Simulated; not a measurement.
# C10H16MnO6 at 5 levels of theory: results, times and hardware

C10H16MnO6 has 33 atoms, and is taken here as neutral and with spin multiplicity 4, which need not be its ground state. A run at the MP2/def2-SVP level (335 basis functions) finished in 23 s, on 8 threads of an Intel Xeon 6975P-C (Granite Rapids), building on an earlier run. Every run below took under a minute.

Neighbour distances include: Mn–O 1.83 to 1.95 Å, C–O 1.28 Å, C–C 1.41 to 1.51 Å, O–H 0.98 Å. Single points, computed with an electronic-structure code. Settings: unrestricted; no search from other starts; started from an earlier run. Each run used 8 threads of an Intel Xeon 6975P-C (Granite Rapids).
- LDA (def2-TZVP, 637 functions; density fitting): 6.5 s; energy −1984.41125 hartree
- PBE-D4 (def2-TZVP, 637 functions; density fitting; also forces): 12 s; energy −1992.37130 hartree, dipole 2.27 D
- r²SCAN-D4 (def2-TZVP, 637 functions; density fitting; also forces): 20 s; energy −1993.09887 hartree, dipole 2.39 D
- PBE0-D4 (def2-TZVP, 637 functions; density fitting): 37 s; energy −1992.35801 hartree
- MP2 (def2-SVP, 335 functions; 21 frozen orbitals): 23 s; energy −1988.90283 hartree, correlation energy −2.72644 hartree

No ratio to PBE-D4/def2-TZVP is drawn for r²SCAN-D4/def2-TZVP, PBE0-D4/def2-TZVP or MP2/def2-SVP, because of different settings or a start from an earlier run. ⟨S²⟩ of the unrestricted determinant reaches 4.56, against 3.75 for a pure spin state.

The MP2/def2-SVP run was launched with `dft run in.yaml --threads 8 --pin off --events-out ev --progress --plain --max-ram 19148MiB`.

Times are wall-clock times, each measured once on a host shared with other jobs, which makes it rough. The program was a development build of December 2026, and later builds may differ in speed. Results belong to these settings; their convergence is not shown here.
